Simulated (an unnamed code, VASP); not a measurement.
# What LDA and r²SCAN cost for Re8S16

The system is a sheet of composition Re8S16. A relaxation of the atoms and part of the cell at the r²SCAN+rVV10 level (24 atoms, 4×4×1 k mesh) took 7.7 min in the unnamed code, on 4 threads of an AMD EPYC 9R45 (Zen 5).

Starting cell: 24 atoms, edges of 6.294, 6.398 and 23.000 Å, angles of 90°, 90° and 61.2°. Relaxations of the atoms and part of the cell, run with the unnamed code. Settings: no spin polarisation.
- LDA (plane waves to 420 eV with PAW; 6×6×1 mesh): 88 s on 4 threads of an Intel Xeon 6975P-C (Granite Rapids); gap 1.38 eV
- r²SCAN+rVV10 (plane waves to 500 eV with PAW; 4×4×1 mesh): 7.7 min on 4 threads of an AMD EPYC 9R45 (Zen 5); gap 1.50 eV

No cost ratio is given, since the runs differ in hardware and settings.

The cell is the same as at the start above. Single points with forces and stress, run with VASP 6.6.1. Settings: plane waves to 520 eV with PAW (Re, S); a 4×4×1 k mesh; no spin polarisation.
- LDA: gap 1.39 eV, largest force 0.167 eV/Å
- r²SCAN+rVV10 (also fields on a grid): gap 1.52 eV, largest force 0.611 eV/Å

The gap is 0.13 eV wider with r²SCAN+rVV10 than with LDA.

The r²SCAN+rVV10 (unnamed code) run was launched with `dft run input.yaml --threads 4 --pin off --max-ram 12288MiB --backend cpu --events-out ev --progress --plain --runs-dir out`.

Each time is the wall time of a single run on a host shared with other jobs, which makes it rough. The times of the unnamed code are those of a development build of December 2026. Gaps are read on the k mesh, which can miss the band edges. The results hold for the settings shown, and need not be converged.
